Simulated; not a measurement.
# AlSiPH2F: results and run times by method

AlSiPH2F has 6 atoms, and is taken here with a charge of +1 and with spin multiplicity 1. A run at the r²SCAN-D4/def2-SVP level (78 basis functions) finished in 3.9 s, on 1 thread of an AMD EPYC (Zen 3). Every run below took under ten seconds.

Neighbour distances include: Si–P 2.17 Å, Al–P 2.37 Å, Al–F 1.63 Å, P–H 1.43 Å. Single points, run with an electronic-structure code. Each run used 1 thread of an AMD EPYC (Zen 3).
- r²SCAN-D4 (def2-SVP, 78 functions; no search from other starts): 3.9 s; energy −973.58700 hartree, HOMO–LUMO gap 2.47 eV
- HF (STO-3G, 34 functions): 0.54 s; energy −960.57963 hartree

No cost ratio is given, since the runs differ in settings.

The r²SCAN-D4/def2-SVP run was launched with `dft run input.yaml --threads 1 --pin off --max-ram 2610MiB --events-out events.jsonl --progress --plain --runs-dir runs`.

Each time is the wall time of a single run on a shared host, where other jobs can slow it. The program was a development build of December 2026, and later builds may differ in speed. Unless noted, its times include a search for a lower state from other starts. Results belong to these settings; their convergence is not shown here.
